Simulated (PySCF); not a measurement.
Timings for C4H3ClFNSe: WP04 and PBE0

C4H3ClFNSe (SMILES FCc1c[se]c(Cl)n1) has 11 atoms, and is taken here as neutral and with spin multiplicity 1. A TDDFT calculation at the PBE0/def2-SVPD level (215 basis functions) needed 37 s in PySCF, on 1 thread of an Arm Neoverse V2. Every run below took under a minute.

Neighbour distances include: C–Se 1.86 to 1.90 Å, C–Cl 1.69 Å, C–F 1.37 Å, C–N 1.28 to 1.36 Å. TDDFT calculations with polarisability, computed with PySCF 2.14.0 (with in-house routines). Settings: def2-SVPD (215 functions); density fitting. Hardware for each run: 1 thread of an Arm Neoverse V2.

Method  Lowest singlet excitation (eV)  HOMO–LUMO gap (eV)  Wall time  Notes
PBE0    4.73                            5.67                37 s       6 singlets and 2 triplets
WP04    4.63                            4.73                36 s       6 singlets and 2 triplets; Tamm–Dancoff; also fields on a grid

No ratio is drawn from the two times, since the runs differ in settings.

Times are wall-clock times, each measured once on a host shared with other jobs, which makes it rough. Results belong to these settings; their convergence is not shown here.
